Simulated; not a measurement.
# The cost of calculations on CH4InO

CH4InO (SMILES [CH3][In][OH]) has 7 atoms, and is taken here as neutral and with spin multiplicity 4, which need not be its ground state. A run at the CCSD(T)/def2-SVP level (74 basis functions) finished in 38 s, on 1 thread of an Intel Xeon 6975P-C (Granite Rapids).

Neighbour distances: In–O 2.01 Å, In–C 2.20 Å, O–H 0.96 Å, C–H 1.09 Å. Single points, run with an electronic-structure code. Settings: def2-SVP (74 functions); unrestricted; core potential. Each run used 1 thread of an Intel Xeon 6975P-C (Granite Rapids).

| Method | Energy (hartree) | Correlation energy (hartree) | Wall time | Notes |
| --- | --- | --- | --- | --- |
| PBE | −305.44742 | – | 8.4 s |  |
| r²SCAN | −305.59608 | – | 23 s |  |
| HF | −304.02214 | – | 4.8 s |  |
| B3LYP | −305.65033 | – | 11 s |  |
| PBE0 | −305.45105 | – | 13 s |  |
| ωB97M-V | −305.46079 | – | 76 s |  |
| PBE-QIDH | −305.11584 | – | 21 s | 6 frozen orbitals |
| MP2 | −304.37958 | −0.35744 | 4.8 s | 6 frozen orbitals |
| RPA@PBE | −304.63923 | −0.68191 | 14 s | 6 frozen orbitals |
| CCSD(T) | −304.42863 | −0.40649 | 38 s | 6 frozen orbitals |

No ratio to PBE is drawn for the higher levels, because of different settings or searches for a lower state. MP2 gives 88 % of the correlation energy of CCSD(T).

The CCSD(T) run was launched with `dft run input.yaml --threads 1 --pin off --max-ram 2610MiB --events-out events.jsonl --progress --plain --runs-dir runs`.

Times are wall-clock times, each measured once on a host shared with other jobs, which makes it rough. The times of the program are those of a development build of December 2026. Unless noted, its times include a search for a lower state from other starts. The results hold for the settings shown, and need not be converged.
